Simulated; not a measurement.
# What HF and r²SCAN cost for CH3AlFSi

CH3AlFSi has 7 atoms, and is taken here as neutral and with spin multiplicity 2. A run at the r²SCAN-D4/def2-SVP level (79 basis functions) finished in 4.8 s, on 1 thread of an Intel Xeon Platinum 8259CL (Cascade Lake). Every run below took under ten seconds.

Neighbour distances include: Al–Si 2.75 Å, Al–F 1.67 Å, Si–C 1.78 Å, Al–C 2.09 Å. Single points, run with an electronic-structure code. Settings: unrestricted. Each one ran with 1 thread of an Intel Xeon Platinum 8259CL (Cascade Lake).
- r²SCAN-D4 (def2-SVP, 79 functions; no search from other starts): 4.8 s; energy −671.20076 hartree
- HF (STO-3G, 31 functions): 0.99 s; energy −661.65700 hartree

No ratio is drawn from the two times, since the runs differ in settings.

The r²SCAN-D4/def2-SVP run was launched with `dft run input.yaml --threads 1 --pin off --max-ram 2610MiB --events-out events.jsonl --progress --plain --runs-dir runs`.

Each time is the wall time of a single run on a host shared with other jobs, which makes it rough. The times of the program are those of a development build of December 2026. Unless noted, its times include a search for a lower state from other starts. The results hold for the settings shown, and need not be converged.
